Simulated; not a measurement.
# How long does r²SCAN take for C2H4CuFSi?

C2H4CuFSi (SMILES F[SiH2]C=[CH][Cu]) has 9 atoms, and is taken here as neutral and with spin multiplicity 1. A run at the r²SCAN-D4/def2-SVP level (111 basis functions) took 1.6 s, on 2 threads of an Intel Xeon 6975P-C (Granite Rapids). Every run below took under ten seconds.

Neighbour distances include: Cu–C 1.93 Å, Si–F 1.62 Å, Si–C 1.87 Å, C–C 1.34 Å. Single points, run with an electronic-structure code. Hardware for each run: 2 threads of an Intel Xeon 6975P-C (Granite Rapids).
- r²SCAN-D4 (def2-SVP, 111 functions; no search from other starts): 1.6 s; energy −2107.87688 hartree, HOMO–LUMO gap 2.74 eV
- HF (STO-3G, 46 functions): 1.9 s; energy −2081.05783 hartree

No cost ratio is given, since the runs differ in settings.

The r²SCAN-D4/def2-SVP run was launched with `dft run input.yaml --threads 2 --pin off --max-ram 4350MiB --events-out events.jsonl --progress --plain --runs-dir runs`.

Each time is the wall time of a single run on a host shared with other jobs, which makes it rough. The times of the program are those of a development build of December 2026. Unless noted, its times include a search for a lower state from other starts. The results hold for the settings shown, and need not be converged.
